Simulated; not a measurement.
# What HF and r²SCAN cost for C2H6Sn2

C2H6Sn2 (SMILES C=C.[SnH]#[SnH]) has 10 atoms, and is taken here as neutral and with spin multiplicity 3, which need not be its ground state. A run at the r²SCAN-D4/def2-SVP level (110 basis functions) took 5.1 s, on 2 threads of an Intel Xeon at 2.7 GHz. Every run below took under a minute.

Neighbour distances: Sn–Sn 2.75 Å, C–C 1.33 Å, Sn–H 1.79 to 1.81 Å, C–H 1.08 Å. No bond of normal length joins C2H4 and Sn2H2, which come within 3.08 Å. Single points, computed with an electronic-structure code. Settings: unrestricted. Hardware for each run: 2 threads of an Intel Xeon at 2.7 GHz.
- r²SCAN-D4 (def2-SVP, 110 functions; no search from other starts; core potential): 5.1 s; energy −508.38849 hartree
- HF (STO-3G, 70 functions): 25 s; energy −12004.73924 hartree

No ratio is drawn from the two times, since the runs differ in settings. ⟨S²⟩ of the unrestricted determinant reaches 2.45, against 2.00 for a pure spin state.

The r²SCAN-D4/def2-SVP run was launched with `dft run input.yaml --threads 2 --pin off --max-ram 4350MiB --events-out events.jsonl --progress --plain --runs-dir runs`.

Each time is the wall time of a single run on a shared host, where other jobs can slow it. The times of the program are those of a development build of December 2026. Unless noted, its times include a search for a lower state from other starts. Results belong to these settings; their convergence is not shown here.
